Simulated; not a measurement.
# C2H7Al: results and run times by method

C2H7Al has 10 atoms, and is taken here as neutral and with spin multiplicity 1. A geometry optimisation at the PBE0-D4/6-31G* level (63 basis functions) took 15 s, on 1 thread of an Arm Neoverse V2. Every run below took under a minute.

Neighbour distances at the start: Al–C 2.00 Å, C–H 1.09 to 1.10 Å. No bond of normal length joins CH3Al and CH4, which come within 2.57 Å. Geometry optimisation, computed with an electronic-structure code. Settings: 6-31G* (63 functions). PBE0-D4 took 15 s on 1 thread of an Arm Neoverse V2. Result: energy −322.58391 hartree, dipole 1.09 D.

Neighbour distances at the start: Al–C 2.02 Å, C–H 1.10 to 1.11 Å. No bond of normal length joins CH3Al and CH4, which come within 2.71 Å. Geometry optimisation, computed with an electronic-structure code. Settings: 6-31G* (63 functions). BLYP-D4 took 9.2 s on 1 thread of an Arm Neoverse V1. Result: energy −322.75637 hartree, dipole 1.00 D.

The PBE0-D4 run was launched with `dft run input.yaml --threads 1 --pin off --max-ram 2048MiB --backend cpu --events-out ev --progress --plain --runs-dir out`.

Each time is the wall time of a single run on a shared host, where other jobs can slow it. The times of the program are those of a development build of December 2026. Unless noted, its times include a search for a lower state from other starts. Results belong to these settings; their convergence is not shown here.
